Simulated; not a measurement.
# The cost of calculations on CH4BNO

CH4BNO (SMILES BN.[C-]#[O+]) has 8 atoms, and is taken here as neutral and with spin multiplicity 1. A run at the CCSD(T)/aug-cc-pVDZ level (128 basis functions) took 23 s, on 1 thread of an Intel Xeon at 2.7 GHz.

Neighbour distances: C–O 1.13 Å, B–N 1.38 Å, N–H 1.01 Å, B–H 1.17 Å. No bond of normal length joins BNH4 and CO, which come within 2.66 Å. Single points, computed with an electronic-structure code. Each run used 1 thread of an Intel Xeon at 2.7 GHz.

| Method | Basis | Energy (hartree) | Correlation energy (hartree) | Wall time | Notes |
| --- | --- | --- | --- | --- | --- |
| PBE | pcseg-1 (76 functions) | −195.06980 | – | 1.0 s |  |
| SVWN5 | pcseg-1 (76 functions) | −193.65061 | – | 0.90 s |  |
| B97M-V | pcseg-1 (76 functions) | −195.27721 | – | 6.0 s |  |
| r²SCAN | pcseg-1 (76 functions) | −195.19307 | – | 2.8 s |  |
| HF | pcseg-1 (76 functions) | −194.18441 | – | 0.61 s |  |
| B3LYP | pcseg-1 (76 functions) | −195.32721 | – | 1.9 s |  |
| LC-ωPBE | pcseg-1 (76 functions) | −195.18476 | – | 1.4 s |  |
| ωB97M-V | pcseg-1 (76 functions) | −195.24067 | – | 4.8 s |  |
| B2PLYP | pcseg-1 (76 functions) | −195.12533 | – | 2.6 s | 4 frozen orbitals |
| MP2 | pcseg-1 (76 functions) | −194.73662 | −0.55221 | 1.2 s | 4 frozen orbitals |
| RPA@PBE | pcseg-1 (76 functions) | −195.03368 | −0.87719 | 2.4 s | 4 frozen orbitals |
| CCSD(T) | pcseg-1 (76 functions) | −194.78441 | −0.59999 | 6.0 s | 4 frozen orbitals |
| CCSD(T) | aug-cc-pVDZ (128 functions) | −194.89054 | −0.63184 | 23 s | 4 frozen orbitals |

On like hardware and at like settings, r²SCAN/pcseg-1 took about 2.7 times as long as PBE/pcseg-1, ωB97M-V/pcseg-1 about 4.6 times and B2PLYP/pcseg-1 about 2.5 times. No ratio to PBE/pcseg-1 is drawn for some of the others, because of different settings or searches for a lower state. MP2/pcseg-1 gives 92 % of the correlation energy of CCSD(T)/pcseg-1.

The CCSD(T)/aug-cc-pVDZ run was launched with `dft run in.yaml --threads 1 --pin off --max-ram 2610MiB --events-out events.jsonl --progress --plain --runs-dir runs`.

Each time is the wall time of a single run on a host shared with other jobs, which makes it rough. The times of the program are those of a development build of December 2026. Unless noted, its times include a search for a lower state from other starts. The results hold for the settings shown, and need not be converged.
